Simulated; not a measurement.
# What r²SCAN and CCSD(T) cost for GeSi3H9F

GeSi3H9F (SMILES F[SiH2][SiH2][SiH2][GeH3]) has 14 atoms, and is taken here as neutral and with spin multiplicity 1. A run at the CCSD(T)/def2-SVP level (145 basis functions) took 65 s, on 2 threads of an Intel Xeon at 2.5 GHz (Skylake/Cascade Lake). Every run below took under five minutes.

Neighbour distances include: Ge–Si 2.41 Å, Si–Si 2.35 to 2.36 Å, Si–F 1.64 Å, Ge–H 1.54 to 1.55 Å. Single points, run with an electronic-structure code. Each one ran with 2 threads of an Intel Xeon at 2.5 GHz (Skylake/Cascade Lake).
- MP2 (def2-TZVPP, 331 functions; 25 frozen orbitals): 38 s; energy −3047.86592 hartree, correlation energy −0.88898 hartree
- CCSD(T) (def2-SVP, 145 functions; 25 frozen orbitals): 65 s; energy −3047.08344 hartree, correlation energy −0.81137 hartree

No ratio is drawn from the two times, since the runs differ in settings.

Another geometry was used too. Neighbour distances include: Ge–Si 2.34 Å, Si–Si 2.31 to 2.33 Å, Si–F 1.62 Å, Ge–H 1.50 Å. Single point, run with an electronic-structure code. Settings: def2-SVP (145 functions); no search from other starts. r²SCAN-D4 took 4.8 s on 2 threads of an Intel Xeon at 2.5 GHz (Skylake/Cascade Lake). Result: energy −3050.02895 hartree, HOMO–LUMO gap 6.00 eV.

The CCSD(T)/def2-SVP run was launched with `dft run input.yaml --threads 2 --pin off --max-ram 5220MiB --events-out events.jsonl --progress --plain --runs-dir runs`.

Times are wall-clock times, each measured once on a host shared with other jobs, which makes it rough. The times of the program are those of a development build of December 2026. Unless noted, its times include a search for a lower state from other starts. Results belong to these settings; their convergence is not shown here.
